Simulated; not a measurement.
# CH3GeO: results and run times by method

CH3GeO (SMILES [CH3][Ge]=[O]) has 6 atoms, and is taken here as neutral and with spin multiplicity 2. A run at the CCSD(T)/def2-SVP level (75 basis functions) needed 78 s, on 1 thread of an AMD EPYC (Zen 3). Every run below took under five minutes.

Neighbour distances: Ge–O 1.67 Å, Ge–C 2.04 Å, C–H 1.10 Å. Single points, computed with an electronic-structure code. Settings: unrestricted. Each one ran with 1 thread of an AMD EPYC (Zen 3).

| Method | Basis | Energy (hartree) | Correlation energy (hartree) | Dipole (D) | Wall time | Notes |
| --- | --- | --- | --- | --- | --- | --- |
| PBE0 | def2-TZVPD (158 functions) | −2191.74863 | – | 4.02 | 24 s | also forces |
| MP2 | def2-TZVPP (152 functions) | −2190.45512 | −0.61113 | – | 2.4 min | 11 frozen orbitals |
| CCSD(T) | def2-SVP (75 functions) | −2190.00791 | −0.57283 | – | 78 s | 11 frozen orbitals |

No ratio to PBE0/def2-TZVPD is drawn for MP2/def2-TZVPP or CCSD(T)/def2-SVP, since the runs differ in settings. The T1 diagnostic reaches 0.063, so coupled cluster is less dependable here than usual.

Another geometry was used too. Neighbour distances: Ge–O 1.60 Å, Ge–C 2.15 Å, C–H 1.08 Å. Single point, computed with an electronic-structure code. Settings: def2-SVP (75 functions); unrestricted; no search from other starts. r²SCAN-D4 took 6.9 s on 1 thread of an AMD EPYC (Zen 3). Result: energy −2191.66800 hartree.

The CCSD(T)/def2-SVP run was launched with `dft run input.yaml --threads 1 --pin off --max-ram 2610MiB --events-out events.jsonl --progress --plain --runs-dir runs`.

Times are wall-clock times, each measured once on a shared host, where other jobs can slow it. The program was a development build of December 2026, and later builds may differ in speed. Unless noted, its times include a search for a lower state from other starts. The results hold for the settings shown, and need not be converged.
